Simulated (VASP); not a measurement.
# Timings for Ga8N6Te2: PBEsol and PBE0

The system is a supercell of composition Ga8N6Te2 with a charge of +1 per cell. A run at the PBE0 level (16 atoms, 1×1×1 shifted k mesh) needed 26 min in VASP, on one NVIDIA H100 GPU and 1 MPI rank on an AMD EPYC 7R13 (Zen 3).

Cell: 16 atoms, edges of 8.996, 4.498 and 4.498 Å, angles of 90°, 11.38 Å³ per atom. Single points with forces, stress and populations, computed with VASP 6.6.1. Settings: plane waves to 520 eV with PAW (Ga_d, N, Te); a 1×1×1 shifted k mesh; spin-polarised; symmetry off.
- PBEsol: 1.7 min with 1 MPI rank on an Intel Xeon Platinum 8375C (Ice Lake); largest force 20.747 eV/Å, net moment 0.98 μB
- PBE0 (PRECFOCK = Fast; also fields on a grid): 26 min on one NVIDIA H100 GPU and 1 MPI rank on an AMD EPYC 7R13 (Zen 3); largest force 21.330 eV/Å, net moment 1.00 μB

No cost ratio is given, since the runs differ in hardware and settings. The forces show that the atoms are well away from equilibrium. The time of PBE0 includes a first step with PBE, which took 2.2 min.

Each step of the PBE0 run was launched with `mpirun -np 1 vasp_std > vasp.out`.

Times are wall-clock times, each measured once on a shared host, where other jobs can slow it. Other jobs may have used the GPU too. The 1×1×1 mesh is coarse, and a denser one would cost more. The results hold for the settings shown, and need not be converged.
